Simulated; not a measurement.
# The cost of calculations on C2H4AlO

C2H4AlO (SMILES C=[C][AlH][OH]) has 8 atoms, and is taken here as neutral and with spin multiplicity 2. A run at the r²SCAN-D4/def2-SVP level (80 basis functions) needed 4.2 s, on 2 threads of an Intel Xeon at 2.5 GHz (Skylake/Cascade Lake).

Neighbour distances include: Al–O 1.64 Å, Al–C 1.93 Å, C–C 1.30 Å, Al–H 1.52 Å. Single points, run with an electronic-structure code. Settings: unrestricted. Each run used 2 threads of an Intel Xeon at 2.5 GHz (Skylake/Cascade Lake).
- r²SCAN-D4 (def2-SVP, 80 functions; no search from other starts): 4.2 s; energy −395.92318 hartree
- HF (STO-3G, 28 functions): 0.41 s; energy −389.91048 hartree

No cost ratio is given, since the runs differ in settings. ⟨S²⟩ of the unrestricted determinant reaches 1.10, against 0.75 for a pure spin state.

The r²SCAN-D4/def2-SVP run was launched with `dft run input.yaml --threads 2 --pin off --max-ram 4350MiB --events-out events.jsonl --progress --plain --runs-dir runs`.

Each time is the wall time of a single run on a shared host, where other jobs can slow it. The times of the program are those of a development build of December 2026. Unless noted, its times include a search for a lower state from other starts. Results belong to these settings; their convergence is not shown here.
